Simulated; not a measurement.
# How long does CCSD(T) take for C2H8SSi3?

C2H8SSi3 (SMILES C#C[SiH](S)[SiH2][SiH3]) has 14 atoms, and is taken here as neutral and with spin multiplicity 1. A run at the CCSD(T)/def2-SVP level (140 basis functions) took 16 s, on 2 threads of an Intel Xeon 6975P-C (Granite Rapids). Every run below took under a minute.

Neighbour distances include: Si–S 2.17 Å, Si–Si 2.36 Å, Si–C 1.84 Å, C–C 1.22 Å. Single points, computed with an electronic-structure code. Each run used 2 threads of an Intel Xeon 6975P-C (Granite Rapids).
- MP2 (def2-TZVPP, 342 functions; 22 frozen orbitals): 18 s; energy −1345.61918 hartree, correlation energy −0.84922 hartree
- CCSD(T) (def2-SVP, 140 functions; 22 frozen orbitals): 16 s; energy −1345.02151 hartree, correlation energy −0.78686 hartree

No cost ratio is given, since the runs differ in settings.

Another geometry was used too. Neighbour distances include: Si–S 2.18 Å, Si–Si 2.32 to 2.33 Å, Si–C 1.85 Å, C–C 1.20 Å. Single point, run with an electronic-structure code. Settings: def2-SVP (140 functions); no search from other starts. r²SCAN-D4 took 1.8 s on 2 threads of an Intel Xeon 6975P-C (Granite Rapids). Result: energy −1347.03898 hartree, HOMO–LUMO gap 4.65 eV.

The CCSD(T)/def2-SVP run was launched with `dft run input.yaml --threads 2 --pin off --max-ram 5220MiB --events-out events.jsonl --progress --plain --runs-dir runs`.

Each time is the wall time of a single run on a host shared with other jobs, which makes it rough. The program was a development build of December 2026, and later builds may differ in speed. Unless noted, its times include a search for a lower state from other starts. Results belong to these settings; their convergence is not shown here.
